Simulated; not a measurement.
# Timings for C3H6AlF: r²SCAN and PBE0

C3H6AlF (SMILES CC=[CH][AlH][F]) has 11 atoms, and is taken here as neutral and with spin multiplicity 3, which need not be its ground state. A run at the PBE0/def2-TZVPD level (248 basis functions) finished in 11 s, on 2 threads of an Intel Xeon at 2.7 GHz. Every run below took under a minute.

Neighbour distances include: Al–F 1.67 Å, Al–C 1.93 Å, C–C 1.35 to 1.49 Å, Al–H 1.58 Å. Single point, run with an electronic-structure code. Settings: def2-TZVPD (248 functions); unrestricted. PBE0 took 11 s on 2 threads of an Intel Xeon at 2.7 GHz. Result: energy −459.85395 hartree.

Another geometry was used too. Neighbour distances include: Al–F 1.65 Å, Al–C 1.97 Å, C–C 1.33 to 1.49 Å, Al–H 1.53 Å. Single point, run with an electronic-structure code. Settings: def2-SVP (104 functions); unrestricted; no search from other starts. r²SCAN-D4 took 2.4 s on 2 threads of an Intel Xeon at 2.7 GHz. Result: energy −459.72435 hartree.

The PBE0/def2-TZVPD run was launched with `dft run input.yaml --threads 2 --pin off --max-ram 4350MiB --events-out events.jsonl --progress --plain --runs-dir runs`.

Times are wall-clock times, each measured once on a shared host, where other jobs can slow it. The program was a development build of December 2026, and later builds may differ in speed. Unless noted, its times include a search for a lower state from other starts. The results hold for the settings shown, and need not be converged.
